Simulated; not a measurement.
# What PBE and CCSD(T) cost for C2H3BS

C2H3BS has 7 atoms, and is taken here as neutral and with spin multiplicity 1. A run at the CCSD(T)/def2-TZVPP level (177 basis functions) finished in 27 s, on 2 threads of an Arm Neoverse V2.

Neighbour distances include: B–S 2.01 Å, C–C 1.26 Å, B–C 1.42 Å, S–H 1.34 to 1.35 Å. Single points, computed with an electronic-structure code. Settings: def2-TZVPP (177 functions). Each run used 2 threads of an Arm Neoverse V2.

| Method | Energy (hartree) | Correlation energy (hartree) | HOMO–LUMO gap (eV) | Wall time | Notes |
| --- | --- | --- | --- | --- | --- |
| PBE-D4 | −500.62775 | – | – | 1.4 s |  |
| r²SCAN-D4 | −500.84585 | – | – | 3.0 s |  |
| B3LYP-D4 | −500.97560 | – | – | 1.9 s |  |
| PBE0-D4 | −500.66537 | – | 4.49 | 1.9 s |  |
| ωB97M-V | −500.87157 | – | – | 6.0 s |  |
| CCSD(T) | −500.22267 | −0.64005 | – | 27 s | 8 frozen orbitals |

On like hardware and at like settings, r²SCAN-D4 took about 2.0 times as long as PBE-D4, ωB97M-V about 4.1 times and CCSD(T) about 18 times.

The CCSD(T) run was launched with `dft run in.yaml --threads 2 --pin off --events-out ev --progress --plain --max-ram 4352MiB`.

Times are wall-clock times, each measured once on a host shared with other jobs, which makes it rough. The times of the program are those of a development build of December 2026. Unless noted, its times include a search for a lower state from other starts. Results belong to these settings; their convergence is not shown here.
